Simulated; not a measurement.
How long does r²SCAN take for TaPdTe5?

The system is a crystal of composition TaPdTe5. A relaxation of cell and atoms at the r²SCAN level (14 atoms, 10×10×4 k mesh) took 12 min, on 8 threads of an Arm Neoverse V2.

Starting cell: 14 atoms, space group Cmcm, edges of 6.761, 6.761 and 15.644 Å, angles of 90°, 90° and 148.5°, 26.70 Å³ per atom. Relaxations of cell and atoms, run with an electronic-structure code. Settings: a 10×10×4 k mesh; no spin polarisation. Each run used 8 threads of an Arm Neoverse V2.

Method  Basis        Relaxed volume (Å³/atom)  Gap (eV)  Wall time
LDA     PAW, 420 eV  26.39                     none      6.0 min
PBE     PAW, 420 eV  29.97                     none      6.6 min
r²SCAN  PAW, 500 eV  29.44                     none      12 min

No ratio to PBE is drawn for r²SCAN, since the runs differ in settings.

The r²SCAN run was launched with:
    dft run input.yaml --threads 8 --pin off --max-ram 22528MiB --backend cpu --events-out ev --progress --plain --runs-dir out

Times are wall-clock times, each measured once on a host shared with other jobs, which makes it rough. The times of the program are those of a development build of December 2026. Results belong to these settings; their convergence is not shown here.
